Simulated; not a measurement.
# Se3: results and run times by method

Se3 has 3 atoms, and is taken here with a charge of −2 and with spin multiplicity 3, which need not be its ground state. A run at the PBE0-D4/def2-TZVPD level (171 basis functions) finished in 27 s, on 4 threads of an Arm Neoverse V1.

Neighbour distances: Se–Se 2.39 Å. Single points, computed with an electronic-structure code. Settings: def2-TZVPD (171 functions); unrestricted; no search from other starts. Hardware for each run: 4 threads of an Arm Neoverse V1.

| Method | Energy (hartree) | Wall time | Notes |
| --- | --- | --- | --- |
| PBE-D4 | −7203.59814 | 8.0 s | started from an earlier run |
| r²SCAN-D4 | −7204.62817 | 20 s | started from an earlier run |
| PBE0-D4 | −7203.80610 | 27 s |  |

No ratio to PBE-D4 is drawn for r²SCAN-D4 or PBE0-D4, because of different settings or a start from an earlier run. The highest filled level lies above zero in at least one run, where the extra charge is then held only by the finite basis.

The PBE0-D4 run was launched with `dft run in.yaml --threads 4 --pin off --events-out ev --progress --plain --max-ram 3916MiB`.

Times are wall-clock times, each measured once on a host shared with other jobs, which makes it rough. The program was a development build of December 2026, and later builds may differ in speed. Results belong to these settings; their convergence is not shown here.
